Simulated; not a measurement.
# C3H7Be at 2 levels of theory: results, times and hardware

C3H7Be has 11 atoms, and is taken here as neutral and with spin multiplicity 2. A run at the r²SCAN-D4/def2-SVP level (86 basis functions) took 1.5 s, on 2 threads of an Intel Xeon Platinum 8488C (Sapphire Rapids).

Neighbour distances: C–C 1.51 Å, Be–C 1.79 to 2.00 Å, C–H 1.08 to 1.10 Å, Be–H 1.28 Å. Single points, run with an electronic-structure code. Settings: unrestricted. Each run used 2 threads of an Intel Xeon Platinum 8488C (Sapphire Rapids).
- r²SCAN-D4 (def2-SVP, 86 functions; no search from other starts): 1.5 s; energy −132.97588 hartree
- HF (STO-3G, 27 functions): 0.28 s; energy −130.60301 hartree

No ratio is drawn from the two times, since the runs differ in settings.

The r²SCAN-D4/def2-SVP run was launched with `dft run input.yaml --threads 2 --pin off --max-ram 4350MiB --events-out events.jsonl --progress --plain --runs-dir runs`.

Times are wall-clock times, each measured once on a shared host, where other jobs can slow it. The times of the program are those of a development build of December 2026. Unless noted, its times include a search for a lower state from other starts. The results hold for the settings shown, and need not be converged.
